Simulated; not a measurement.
# The cost of calculations on Al2SiH6

Al2SiH6 has 9 atoms, and is taken here as neutral and with spin multiplicity 1. A run at the CCSD(T)/def2-TZVPP level (210 basis functions) needed 42 s, on 2 threads of an Arm Neoverse V1.

Neighbour distances: Al–Si 2.42 Å, Al–Al 2.48 Å, Si–H 1.49 Å, Al–H 1.58 to 1.77 Å. Single points, run with an electronic-structure code. Settings: def2-TZVPP (210 functions). Each run used 2 threads of an Arm Neoverse V1.
- PBE-D4: 2.9 s; energy −777.52866 hartree
- r²SCAN-D4: 6.5 s; energy −777.87665 hartree
- B3LYP-D4: 3.6 s; energy −778.03947 hartree
- PBE0-D4: 4.0 s; energy −777.60897 hartree, HOMO–LUMO gap 5.30 eV
- ωB97M-V: 13 s; energy −777.87656 hartree
- CCSD(T) (15 frozen orbitals): 42 s; energy −776.62699 hartree, correlation energy −0.37432 hartree

With matching settings and hardware, r²SCAN-D4 took about 2.3 times as long as PBE-D4, ωB97M-V about 4.4 times and CCSD(T) about 15 times.

The CCSD(T) run was launched with `dft run in.yaml --threads 2 --pin off --events-out ev --progress --plain --max-ram 4352MiB`.

Each time is the wall time of a single run on a shared host, where other jobs can slow it. The times of the program are those of a development build of December 2026. Unless noted, its times include a search for a lower state from other starts. Results belong to these settings; their convergence is not shown here.
